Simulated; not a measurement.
# Timings for WGa31P32: PBEsol and HSE06

The system is a supercell of composition WGa31P32 with a charge of +3 per cell. A run at the HSE06 level (64 atoms, 1×1×1 shifted k mesh) needed 23 s, on one NVIDIA GB200 GPU and 8 threads of an Arm Neoverse V2. Every run below took under a minute.

Cell: 64 atoms, edges of 10.877 Å, angles of 90°, 20.11 Å³ per atom. Single point with forces, populations and analysis of states, run with an electronic-structure code. Settings: plane waves to 420 eV with PAW; a 1×1×1 shifted k mesh; no spin polarisation; symmetry off. HSE06 took 23 s on one NVIDIA GB200 GPU and 8 threads of an Arm Neoverse V2. Result: gap 0.95 eV, largest force 0.172 eV/Å.

Starting cell: 64 atoms, edges of 10.877 Å, angles of 90°, 20.11 Å³ per atom. Its atoms' positions may differ from those above. Relaxation of the atoms, run with an electronic-structure code. Further output: populations. Settings: plane waves to 420 eV with PAW; a 1×1×1 shifted k mesh; no spin polarisation; symmetry off. PBEsol took 4.6 s on one NVIDIA GB200 GPU and 8 threads of an Arm Neoverse V2. Result: gap 0.51 eV.

The HSE06 run was launched with `dft run in.yaml --threads 8 --pin off --max-ram 118750MiB --runs-dir r --events-out ev --progress --plain --backend cuda --devices 0, --max-vram 170GiB`.

Each time is the wall time of a single run on a host shared with other jobs, which makes it rough. Other jobs may have used the GPU too. The times of the program are those of a development build of December 2026. Gaps lie between the cell's highest filled and lowest empty level on the k mesh. Results belong to these settings; their convergence is not shown here.
